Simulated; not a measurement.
# Si51H52 at 2 levels of theory: results, times and hardware

Si51H52 has 103 atoms, and is taken here with a charge of −1 and with spin multiplicity 2. A run at the PBE0-D4/def2-SVP level (1178 basis functions) finished in 79 s, on one NVIDIA H100 GPU and 11 threads of an AMD EPYC 7R13 (Zen 3). Every run below took under five minutes.

Neighbour distances: Si–Si 2.35 to 2.36 Å, Si–H 1.50 Å. Single points, computed with an electronic-structure code. Settings: def2-SVP (1178 functions); unrestricted; no search from other starts; density fitting. Hardware for each run: one NVIDIA H100 GPU and 11 threads of an AMD EPYC 7R13 (Zen 3).
- PBE-D4 (started from an earlier run): 30 s; energy −14784.55650 hartree
- PBE0-D4: 79 s; energy −14786.04195 hartree

No ratio is drawn from the two times, since the runs differ in settings.

The PBE0-D4 run was launched with `dft run in.yaml --threads 11 --pin off --events-out ev --progress --plain --max-ram 174080MiB --backend cuda --devices 0, --max-vram 75GiB`.

Times are wall-clock times, each measured once on a host shared with other jobs, which makes it rough. The times of the program are those of a development build of December 2026. The results hold for the settings shown, and need not be converged.
